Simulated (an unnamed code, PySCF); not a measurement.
# Timings for C7H13: OLYP, PBE0 and more

C7H13 (SMILES CC[C+](C)C1CC1) has 20 atoms, and is taken here with a charge of +1 and with spin multiplicity 1. A TDDFT calculation at the PBE0/def2-SVPD level (244 basis functions) needed 25 s in PySCF, on 1 thread of an AMD EPYC 7B13 (Zen 3).

Neighbour distances: C–C 1.41 to 1.56 Å, C–H 1.08 to 1.10 Å. TDDFT calculations with polarisability, computed with PySCF 2.14.0 (with in-house routines). Settings: density fitting.
- OLYP (3-21G, 89 functions; 6 singlets and 5 triplets; continuum solvent, chloroform): 12 s on 1 thread of an Arm Neoverse V2; lowest singlet excitation 4.77 eV, HOMO–LUMO gap 4.42 eV
- PBE0 (def2-SVPD, 244 functions; 1 singlet and 5 triplets; Tamm–Dancoff): 25 s on 1 thread of an AMD EPYC 7B13 (Zen 3); lowest singlet excitation 5.20 eV, HOMO–LUMO gap 6.41 eV

No ratio is drawn from the two times, since the runs differ in hardware and settings.

Neighbour distances: C–C 1.41 to 1.56 Å, C–H 1.08 to 1.10 Å. Single point, run with the unnamed code. Settings: def2-SVP (163 functions); no search from other starts. r²SCAN-D4 result: energy −273.89866 hartree.

The r²SCAN-D4/def2-SVP run was launched with `dft run input.yaml --threads 4 --pin off --max-ram 7830MiB --events-out events.jsonl --progress --plain --runs-dir runs`.

Each time is the wall time of a single run on a shared host, where other jobs can slow it. Results belong to these settings; their convergence is not shown here.
